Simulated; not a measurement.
# Timings for C6H2Cl2O2: r²SCAN, CCSD(T) and more

C6H2Cl2O2 (SMILES O=C1C=C(Cl)C(=O)C(Cl)=C1) has 12 atoms, and is taken here as neutral and with spin multiplicity 1. A run at the CCSD(T)/def2-SVP level (158 basis functions) took 2.1 min, on 2 threads of an Arm Neoverse V1.

Neighbour distances: C–Cl 1.72 Å, C–O 1.21 to 1.22 Å, C–C 1.35 to 1.50 Å, C–H 1.09 Å. Single points, run with an electronic-structure code. Each run used 2 threads of an Arm Neoverse V1.

| Method | Basis | Energy (hartree) | Correlation energy (hartree) | Wall time | Notes |
| --- | --- | --- | --- | --- | --- |
| MP2 | def2-TZVPP (360 functions) | −1298.96387 | −1.74482 | 37 s | 18 frozen orbitals |
| CCSD(T) | def2-SVP (158 functions) | −1297.94963 | −1.48741 | 2.1 min | 18 frozen orbitals |

No cost ratio is given, since the runs differ in settings.

Another geometry was used too. Neighbour distances: C–Cl 1.71 Å, C–O 1.20 to 1.21 Å, C–C 1.34 to 1.49 Å, C–H 1.08 Å. Single point, computed with an electronic-structure code. Settings: def2-SVP (158 functions); no search from other starts. r²SCAN-D4 took 5.4 s on 2 threads of an Arm Neoverse V1. Result: energy −1299.82308 hartree, HOMO–LUMO gap 2.14 eV.

The CCSD(T)/def2-SVP run was launched with `dft run input.yaml --threads 2 --pin off --max-ram 5220MiB --events-out events.jsonl --progress --plain --runs-dir runs`.

Times are wall-clock times, each measured once on a shared host, where other jobs can slow it. The times of the program are those of a development build of December 2026. Unless noted, its times include a search for a lower state from other starts. Results belong to these settings; their convergence is not shown here.
